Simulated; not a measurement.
# How long does r²SCAN take for Sr2MnGe2S6O?

The system is a periodic cell of composition Sr2MnGe2S6O. A run at the r²SCAN level (24 atoms, 3×3×5 k mesh) took 21 s, on 6 threads of an AMD EPYC 9R45 (Zen 5). Every run below took under a minute.

Cell: 24 atoms, space group P-42_1m, edges of 9.521, 9.521 and 6.200 Å, angles of 90°, 23.42 Å³ per atom. Single points with forces and stress, computed with an electronic-structure code. Settings: a 3×3×5 k mesh; no spin polarisation. Hardware for each run: 6 threads of an AMD EPYC 9R45 (Zen 5).

| Method | Basis | Gap (eV) | Pressure (GPa) | Largest force (eV/Å) | Wall time | Notes |
| --- | --- | --- | --- | --- | --- | --- |
| PBE | PAW (an earlier set), 420 eV | none | 0.5 | 1.681 | 9.0 s |  |
| r²SCAN | PAW (an earlier set), 500 eV | none | −1.2 | 1.477 | 21 s | also fields on a grid |

No cost ratio is given, since the runs differ in settings. The forces show that the atoms are well away from equilibrium.

The r²SCAN run was launched with `dft run input.yaml --threads 6 --pin off --max-ram 14336MiB --backend cpu --events-out ev --progress --plain --runs-dir out`.

Times are wall-clock times, each measured once on a shared host, where other jobs can slow it. The times of the program are those of a development build of December 2026. The results hold for the settings shown, and need not be converged.
